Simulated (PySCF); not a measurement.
The cost of calculations on C8H11ClO

C8H11ClO (SMILES COC1C2C=C(Cl)C1CC2) has 21 atoms, and is taken here as neutral and with spin multiplicity 1. An NMR calculation at the WP04/pcSseg-1 level (232 basis functions) took 41 s in PySCF, on 1 thread of an AMD EPYC 7B13 (Zen 3). Every run below took under a minute.

Neighbour distances: C–Cl 1.71 Å, C–O 1.40 Å, C–C 1.33 to 1.55 Å, C–H 1.07 to 1.10 Å. NMR calculations, computed with PySCF 2.14.0 (with in-house routines). Settings: pcSseg-1 (232 functions); density fitting. Each one ran with 1 thread of an AMD EPYC 7B13 (Zen 3).

Method  Mean C shielding (ppm)  Mean H shielding (ppm)  HOMO–LUMO gap (eV)  Wall time  Notes
KT2     114.1                   28.76                   4.99                34 s       continuum solvent, cyclohexane
WP04    98.9                    29.15                   6.10                41 s       continuum solvent, water

No ratio is drawn from the two times, since the runs differ in settings.

Each time is the wall time of a single run on a host shared with other jobs, which makes it rough. The results hold for the settings shown, and need not be converged.
